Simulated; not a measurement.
# Hf2Co: results and run times by method

The system is a crystal of composition Hf2Co. A relaxation of cell and atoms at the r²SCAN level (6 atoms, 8×8×8 k mesh) took 10 min, on 1 thread of an Intel Xeon Platinum 8259CL (Cascade Lake).

Starting cell: 6 atoms, space group Fd-3m, edges of 5.529 Å, angles of 60°, 19.92 Å³ per atom. Relaxations of cell and atoms, computed with an electronic-structure code. Further output: populations. Settings: an 8×8×8 k mesh; spin-polarised.

| Method | Basis | Relaxed volume (Å³/atom) | Gap (eV) | Net moment (μB) | Wall time | Hardware | Notes |
| --- | --- | --- | --- | --- | --- | --- | --- |
| PBE | PAW, 420 eV | 19.97 | none | 2.61 | 5.2 min | 1 thread, Arm Neoverse V1 | also fields on a grid |
| r²SCAN | PAW, 500 eV | 19.82 | none | 4.34 | 10 min | 1 thread, Intel Xeon Platinum 8259CL (Cascade Lake) |  |

No cost ratio is given, since the runs differ in hardware and settings.

The r²SCAN run was launched with `dft run input.yaml --threads 1 --pin off --max-ram 2560MiB --backend cpu --events-out ev --progress --plain --runs-dir out`.

Times are wall-clock times, each measured once on a host shared with other jobs, which makes it rough. The program was a development build of December 2026, and later builds may differ in speed. With spin, its times can include a search for a lower state. Some runs may not have reached the lowest state. The results hold for the settings shown, and need not be converged.
